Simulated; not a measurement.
# Timings for C2H5BN: PBE, CCSD(T) and more

C2H5BN has 9 atoms, and is taken here with a charge of +1 and with spin multiplicity 1. A run at the CCSD(T)/def2-TZVPP level (194 basis functions) needed 48 s, on 2 threads of an Arm Neoverse V2. Every run below took under a minute.

Neighbour distances include: C–N 1.25 to 1.46 Å, B–C 1.38 Å, N–H 1.03 Å, C–H 1.09 Å. Single points, computed with an electronic-structure code. Settings: def2-TZVPP (194 functions). Hardware for each run: 2 threads of an Arm Neoverse V2.
- PBE-D4: 1.9 s; energy −158.29100 hartree
- r²SCAN-D4: 3.3 s; energy −158.40187 hartree
- B3LYP-D4: 2.4 s; energy −158.52075 hartree
- PBE0-D4: 2.3 s; energy −158.30421 hartree, HOMO–LUMO gap 3.44 eV
- ωB97M-V: 7.5 s; energy −158.42793 hartree
- CCSD(T) (4 frozen orbitals): 48 s; energy −158.14902 hartree, correlation energy −0.65781 hartree

With matching settings and hardware, r²SCAN-D4 took about 1.7 times as long as PBE-D4, ωB97M-V about 3.9 times and CCSD(T) about 24 times.

The CCSD(T) run was launched with `dft run in.yaml --threads 2 --pin off --events-out ev --progress --plain --max-ram 4352MiB`.

Times are wall-clock times, each measured once on a host shared with other jobs, which makes it rough. The times of the program are those of a development build of December 2026. Unless noted, its times include a search for a lower state from other starts. The results hold for the settings shown, and need not be converged.
